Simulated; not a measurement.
# Ag12Si12: results and run times by method

The system is an interface cell of composition Ag12Si12. A run at the HSE06 level (24 atoms, 4×4×1 k mesh) took 4.7 min, on 8 threads of an Arm Neoverse N1, building on an earlier run. Every run below took under five minutes.

Cell: 24 atoms, edges of 3.840, 3.840 and 29.494 Å, angles of 90°. Single points, run with an electronic-structure code. Settings: plane waves to 420 eV with PAW; no spin polarisation.

| Method | k mesh | Gap (eV) | Wall time | Hardware | Notes |
| --- | --- | --- | --- | --- | --- |
| LDA | 8×8×1 | none | 14 s | 4 threads, Intel Xeon 6975P-C (Granite Rapids) |  |
| PBE | 8×8×1 | none | 12 s | 4 threads, Intel Xeon 6975P-C (Granite Rapids) |  |
| HSE06 | 4×4×1 | none | 4.7 min | 8 threads, Arm Neoverse N1 | started from an earlier run |

No ratio to PBE is drawn for HSE06, since the runs differ in hardware and settings.

The HSE06 run was launched with `dft run input.yaml --threads 8 --pin off --max-ram 23552MiB --backend cpu --events-out ev --progress --plain --runs-dir out`.

Each time is the wall time of a single run on a host shared with other jobs, which makes it rough. The program was a development build of December 2026, and later builds may differ in speed. The results hold for the settings shown, and need not be converged.
